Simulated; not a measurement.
The cost of calculations on CH5BOSi

CH5BOSi (SMILES BC(O)=[SiH2]) has 9 atoms, and is taken here as neutral and with spin multiplicity 1. A run at the CCSD(T)/def2-TZVPP level (205 basis functions) took 53 s, on 2 threads of an AMD EPYC 7R43 (Zen 3). Every run below took under a minute.

Neighbour distances include: Si–C 1.74 Å, C–O 1.36 Å, B–C 1.51 Å, Si–H 1.47 to 1.48 Å. Single points, computed with an electronic-structure code. Settings: def2-TZVPP (205 functions). Each one ran with 2 threads of an AMD EPYC 7R43 (Zen 3).

Method     Energy (hartree)  Correlation energy (hartree)  HOMO–LUMO gap (eV)  Wall time  Notes
PBE-D4     −430.34980        –                             –                   2.2 s
r²SCAN-D4  −430.56380        –                             –                   4.1 s
B3LYP-D4   −430.71244        –                             –                   2.4 s
PBE0-D4    −430.38381        –                             4.14                2.7 s
ωB97M-V    −430.58538        –                             –                   7.5 s
CCSD(T)    −429.93238        −0.69050                      –                   53 s       8 frozen orbitals

On like hardware and at like settings, r²SCAN-D4 took about 1.8 times as long as PBE-D4, ωB97M-V about 3.4 times and CCSD(T) about 24 times.

The CCSD(T) run was launched with:
    dft run in.yaml --threads 2 --pin off --events-out ev --progress --plain --max-ram 4352MiB

Each time is the wall time of a single run on a shared host, where other jobs can slow it. The times of the program are those of a development build of December 2026. Unless noted, its times include a search for a lower state from other starts. Results belong to these settings; their convergence is not shown here.
